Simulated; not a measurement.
# How long does r²SCAN take for C3H2Si?

C3H2Si (SMILES [Si]=C1C=C1) has 6 atoms, and is taken here as neutral and with spin multiplicity 3, which need not be its ground state. A run at the r²SCAN-D4/def2-SVP level (70 basis functions) took 3.3 s, on 2 threads of an Intel Xeon at 2.5 GHz (Skylake/Cascade Lake). Every run below took under ten seconds.

Neighbour distances: Si–C 1.84 Å, C–C 1.34 to 1.46 Å, C–H 1.06 to 1.07 Å. Single points, computed with an electronic-structure code. Settings: unrestricted. Hardware for each run: 2 threads of an Intel Xeon at 2.5 GHz (Skylake/Cascade Lake).

| Method | Basis | Energy (hartree) | Wall time | Notes |
| --- | --- | --- | --- | --- |
| r²SCAN-D4 | def2-SVP (70 functions) | −404.52844 | 3.3 s | no search from other starts |
| HF | STO-3G (26 functions) | −398.71938 | 1.3 s |  |

No ratio is drawn from the two times, since the runs differ in settings. ⟨S²⟩ of the unrestricted determinant reaches 2.28, against 2.00 for a pure spin state.

The r²SCAN-D4/def2-SVP run was launched with `dft run input.yaml --threads 2 --pin off --max-ram 4350MiB --events-out events.jsonl --progress --plain --runs-dir runs`.

Each time is the wall time of a single run on a host shared with other jobs, which makes it rough. The program was a development build of December 2026, and later builds may differ in speed. Unless noted, its times include a search for a lower state from other starts. Results belong to these settings; their convergence is not shown here.
